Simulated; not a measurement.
# How long does HSE06 take for Ba7MoSn8O24?

The system is a supercell of composition Ba7MoSn8O24 with a charge of +1 per cell. A run at the HSE06 level (40 atoms, 1×1×1 shifted k mesh) took 2.0 min, on 8 threads of an Intel Xeon 6975P-C (Granite Rapids).

Cell: 40 atoms, edges of 8.244 Å, angles of 90°, 14.01 Å³ per atom. Single points with forces, populations and analysis of states, run with an electronic-structure code. Settings: a 1×1×1 shifted k mesh; spin-polarised; symmetry off. Hardware for each run: 8 threads of an Intel Xeon 6975P-C (Granite Rapids).

| Method | Basis | Gap (eV) | Largest force (eV/Å) | Net moment (μB) | Wall time |
| --- | --- | --- | --- | --- | --- |
| r²SCAN | PAW, 500 eV | 1.30 | 0.574 | 3.00 | 26 s |
| HSE06 | PAW, 420 eV | 2.31 | 0.336 | 3.00 | 2.0 min |

No ratio is drawn from the two times, since the runs differ in settings.

The HSE06 run was launched with `dft run in.yaml --threads 8 --pin off --max-ram 15200MiB --runs-dir r --events-out ev --progress --plain`.

Each time is the wall time of a single run on a host shared with other jobs, which makes it rough. The program was a development build of December 2026, and later builds may differ in speed. With spin, its times can include a search for a lower state. Gaps lie between the cell's highest filled and lowest empty level on the k mesh. The 1×1×1 mesh is coarse, and a denser one would cost more. The results hold for the settings shown, and need not be converged.
